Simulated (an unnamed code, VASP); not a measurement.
# How long does r²SCAN take for ReSe?

The system is a crystal of composition ReSe. A relaxation of cell and atoms at the r²SCAN level (2 atoms, 14×14×14 k mesh) took 50 s in the unnamed code, on 1 thread of an Arm Neoverse V1.

Starting cell: 2 atoms, space group F-43m, edges of 3.896 Å, angles of 60°, 20.91 Å³ per atom. Relaxation of cell and atoms, computed with the unnamed code. Settings: plane waves to 500 eV with PAW; a 14×14×14 k mesh; no spin polarisation. r²SCAN took 50 s on 1 thread of an Arm Neoverse V1. Result: relaxed volume 20.94 Å³/atom, no gap.

Starting cell: 2 atoms, space group F-43m, edges of 3.877 Å, angles of 60°, 20.60 Å³ per atom. Relaxation of cell and atoms, computed with VASP 6.6.1. Settings: plane waves to 600 eV with PAW (Re, Se); a 14×14×14 k mesh; no spin polarisation; PBEsol. Result: relaxed volume 20.74 Å³/atom, no gap.

A busy host probably lengthened the run of PBEsol.

The r²SCAN run was launched with `dft run input.yaml --threads 1 --pin off --max-ram 2560MiB --backend cpu --events-out ev --progress --plain --runs-dir out`.

Each time is the wall time of a single run on a host shared with other jobs, which makes it rough. The times of the unnamed code are those of a development build of December 2026. Results belong to these settings; their convergence is not shown here.
